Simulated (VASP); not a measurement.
Timings for MnSnF6: RPBE and r²SCAN

The system is a periodic cell of composition MnSnF6. A run at the r²SCAN+U level (8 atoms, 4×4×4 shifted k mesh) needed 31 min in VASP, with 1 MPI rank on an AMD EPYC (Zen 5).

Cell: 8 atoms, space group P1, edges of 5.423, 5.561 and 5.714 Å, angles of 118.4°, 121° and 59.1°, 15.17 Å³ per atom. Single points with forces, stress and populations, computed with VASP 6.6.1. Settings: a 4×4×4 shifted k mesh; spin-polarised.

Method    Basis                         Gap (eV)  Pressure (GPa)  Largest force (eV/Å)  Net moment (μB)  Wall time  Hardware                      Notes
RPBE      PAW (F, Mn_pv, Sn_d), 520 eV  2.46      −2.8            7.508                 5.00             6.1 min    1 MPI rank, Intel Xeon
r²SCAN+U  PAW (F, Mn_pv, Sn_d), 660 eV  3.19      −10.1           7.489                 5.00             31 min     1 MPI rank, AMD EPYC (Zen 5)  U = 5 eV on Mn

No ratio is drawn from the two times, since the runs differ in hardware and settings. The forces show that the atoms are well away from equilibrium. The time of r²SCAN+U includes a first step with PBE, which took 7.6 min.

Each step of the r²SCAN+U run was launched with:
    mpirun -np 1 vasp_std > vasp.out

Times are wall-clock times, each measured once on a host shared with other jobs, which makes it rough. Gaps are read on the k mesh, which can miss the band edges. The results hold for the settings shown, and need not be converged.
